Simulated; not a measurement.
# The cost of calculations on NaHF

NaHF has 3 atoms, and is taken here as neutral and with spin multiplicity 2. A run at the PBE0-D4/aug-cc-pVTZ level (119 basis functions) took 4.3 s, on 1 thread of an Arm Neoverse V1. Every run below took under ten seconds.

Neighbour distances: F–H 1.07 Å. No bond of normal length joins HF and Na, which come within 3.23 Å. Single point with forces, run with an electronic-structure code. Settings: aug-cc-pVTZ (119 functions); unrestricted. PBE0-D4 took 4.3 s on 1 thread of an Arm Neoverse V1. Result: energy −262.55808 hartree, dipole 2.53 D.

Another geometry was used too. Neighbour distances: F–H 0.99 Å. No bond of normal length joins HF and Na, which come within 2.79 Å. Single point with forces, run with an electronic-structure code. Settings: aug-cc-pVTZ (119 functions); unrestricted. HF took 1.5 s on 1 thread of an Arm Neoverse V1. Result: energy −261.91197 hartree, dipole 3.05 D.

The PBE0-D4 run was launched with `dft run input.yaml --threads 1 --pin off --max-ram 2560MiB --backend cpu --events-out ev --progress --plain --runs-dir out`.

Times are wall-clock times, each measured once on a shared host, where other jobs can slow it. The program was a development build of December 2026, and later builds may differ in speed. Unless noted, its times include a search for a lower state from other starts. Results belong to these settings; their convergence is not shown here.
